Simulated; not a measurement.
# The cost of calculations on C3H9Cl3NSiTa

C3H9Cl3NSiTa has 18 atoms, and is taken here with a charge of +1 and with spin multiplicity 2. A run at the PBE0-D4/def2-TZVP level (366 basis functions) needed 2.3 min, on 4 threads of an Intel Xeon 6975P-C (Granite Rapids). Every run below took under five minutes.

Neighbour distances include: Ta–Cl 2.31 Å, Ta–N 1.75 Å, Si–N 1.77 Å, Si–C 1.87 Å. Single points, computed with an electronic-structure code. Settings: def2-TZVP (366 functions); unrestricted; no search from other starts; core potential. Hardware for each run: 4 threads of an Intel Xeon 6975P-C (Granite Rapids).
- PBE-D4 (started from an earlier run): 20 s; energy −1900.82967 hartree
- r²SCAN-D4 (started from an earlier run): 49 s; energy −1901.54086 hartree
- PBE0-D4: 2.3 min; energy −1900.92414 hartree

No ratio to PBE-D4 is drawn for r²SCAN-D4 or PBE0-D4, because of different settings or a start from an earlier run.

The PBE0-D4 run was launched with `dft run in.yaml --threads 4 --pin off --events-out ev --progress --plain --max-ram 6963MiB`.

Times are wall-clock times, each measured once on a host shared with other jobs, which makes it rough. The program was a development build of December 2026, and later builds may differ in speed. The results hold for the settings shown, and need not be converged.
